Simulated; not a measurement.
The cost of calculations on C4H2BrN3

C4H2BrN3 (SMILES N#Cc1cc(Br)n[nH]1) has 10 atoms, and is taken here as neutral and with spin multiplicity 1. A run at the CCSD(T)/def2-SVP level (140 basis functions) needed 67 s, on 2 threads of an Arm Neoverse V2. Every run below took under five minutes.

Neighbour distances include: C–Br 1.86 Å, N–N 1.32 Å, C–N 1.16 to 1.36 Å, C–C 1.39 to 1.42 Å. Single points, run with an electronic-structure code. Each one ran with 2 threads of an Arm Neoverse V2.

Method   Basis                       Energy (hartree)  Correlation energy (hartree)  Wall time  Notes
MP2      def2-TZVPP (293 functions)  −2889.94581       −1.48035                      16 s       16 frozen orbitals
CCSD(T)  def2-SVP (140 functions)    −2889.07295       −1.28531                      67 s       16 frozen orbitals

No ratio is drawn from the two times, since the runs differ in settings.

Another geometry was used too. Neighbour distances include: C–Br 1.87 Å, N–N 1.32 Å, C–N 1.15 to 1.36 Å, C–C 1.39 to 1.40 Å. Single point, run with an electronic-structure code. Settings: def2-SVP (140 functions); no search from other starts. r²SCAN-D4 took 3.6 s on 2 threads of an Arm Neoverse V2. Result: energy −2891.26603 hartree, HOMO–LUMO gap 4.44 eV.

The CCSD(T)/def2-SVP run was launched with:
    dft run input.yaml --threads 2 --pin off --max-ram 5220MiB --events-out events.jsonl --progress --plain --runs-dir runs

Each time is the wall time of a single run on a shared host, where other jobs can slow it. The times of the program are those of a development build of December 2026. Unless noted, its times include a search for a lower state from other starts. The results hold for the settings shown, and need not be converged.
